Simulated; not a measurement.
# Timings for CH4FNS2: PBE0 and B3LYP

CH4FNS2 (SMILES NC(F)SS) has 9 atoms, and is taken here as neutral and with spin multiplicity 1. A geometry optimisation at the B3LYP-D4/6-31G level (61 basis functions) took 83 s, on 1 thread of an Intel Xeon at 2.5 GHz (Skylake/Cascade Lake).

Neighbour distances at the start include: S–S 2.07 Å, C–S 1.75 Å, C–F 1.34 Å, C–N 1.45 Å. Geometry optimisations, computed with an electronic-structure code.
- B3LYP-D4 (6-31G, 61 functions): 83 s on 1 thread of an Intel Xeon at 2.5 GHz (Skylake/Cascade Lake); energy −991.37834 hartree, dipole 3.86 D
- PBE0 (STO-3G, 37 functions): 35 s on 1 thread of an Arm Neoverse V1; energy −979.56460 hartree, dipole 0.67 D

No cost ratio is given, since the runs differ in hardware and settings.

The B3LYP-D4/6-31G run was launched with `dft run input.yaml --threads 1 --pin off --max-ram 2048MiB --backend cpu --events-out ev --progress --plain --runs-dir out`.

Each time is the wall time of a single run on a shared host, where other jobs can slow it. The times of the program are those of a development build of December 2026. Unless noted, its times include a search for a lower state from other starts. Results belong to these settings; their convergence is not shown here.
